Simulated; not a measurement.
# How long does r²SCAN take for C3H7Zn?

C3H7Zn has 11 atoms, and is taken here with a charge of +1 and with spin multiplicity 1. A run at the r²SCAN-D4/def2-SVP level (108 basis functions) needed 1.8 s, on 2 threads of an Intel Xeon at 2.7 GHz. Every run below took under ten seconds.

Neighbour distances: Zn–C 2.25 Å, C–C 1.49 to 1.58 Å, Zn–H 1.46 Å, C–H 1.08 to 1.09 Å. Single points, computed with an electronic-structure code. Hardware for each run: 2 threads of an Intel Xeon at 2.7 GHz.
- r²SCAN-D4 (def2-SVP, 108 functions; no search from other starts): 1.8 s; energy −1897.18496 hartree
- HF (STO-3G, 40 functions): 1.3 s; energy −1873.26058 hartree

No cost ratio is given, since the runs differ in settings.

The r²SCAN-D4/def2-SVP run was launched with `dft run input.yaml --threads 2 --pin off --max-ram 4350MiB --events-out events.jsonl --progress --plain --runs-dir runs`.

Times are wall-clock times, each measured once on a shared host, where other jobs can slow it. The times of the program are those of a development build of December 2026. Unless noted, its times include a search for a lower state from other starts. Results belong to these settings; their convergence is not shown here.
